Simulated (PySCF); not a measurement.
How long does PBE0 take for C7H16O2?

C7H16O2 (SMILES COC(C)CC(C)OC) has 25 atoms, and is taken here as neutral and with spin multiplicity 1. An NMR calculation at the PBE0/pcSseg-1 level (233 basis functions) needed 45 s in PySCF, on 1 thread of an Intel Xeon Platinum 8488C (Sapphire Rapids).

Neighbour distances: C–O 1.40 to 1.42 Å, C–C 1.53 to 1.54 Å, C–H 1.08 to 1.10 Å. NMR calculations, computed with PySCF 2.14.0 (with in-house routines). Settings: pcSseg-1 (233 functions); density fitting. Each one ran with 1 thread of an Intel Xeon Platinum 8488C (Sapphire Rapids).

Method    Mean C shielding (ppm)  Mean H shielding (ppm)  HOMO–LUMO gap (eV)  Wall time  Notes
PBE0      135.6                   29.32                   8.44                45 s
mPW1PW91  134.9                   29.35                   8.66                46 s       continuum solvent, cyclohexane

No cost ratio is given, since the runs differ in settings.

Each time is the wall time of a single run on a shared host, where other jobs can slow it. The results hold for the settings shown, and need not be converged.
